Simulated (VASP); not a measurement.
# Timings for Pa: PBE and r²SCAN

The system is a crystal of composition Pa. A run at the r²SCAN level (2 atoms, 6×6×6 k mesh) finished in 4.8 min in VASP, with 1 MPI rank on an Intel Xeon.

Cell: 2 atoms, space group Im-3m, edges of 3.682 Å, angles of 90°, 24.96 Å³ per atom. Single points with populations, run with VASP 6.6.1. Settings: a 6×6×6 k mesh; spin-polarised.
- PBE (plane waves to 500 eV with PAW (Pa)): 62 s with 1 MPI rank on an Intel Xeon Platinum 8481C (Sapphire Rapids); no gap, pressure −0.2 GPa
- r²SCAN (plane waves to 800 eV with PAW (Pa); also fields on a grid): 4.8 min with 1 MPI rank on an Intel Xeon; no gap, pressure −1.4 GPa

No cost ratio is given, since the runs differ in hardware and settings. The time of r²SCAN includes a first step with PBE, which took 1.8 min.

Each step of the r²SCAN run was launched with `mpirun -np 1 vasp_std > vasp.out`.

Times are wall-clock times, each measured once on a shared host, where other jobs can slow it. The results hold for the settings shown, and need not be converged.
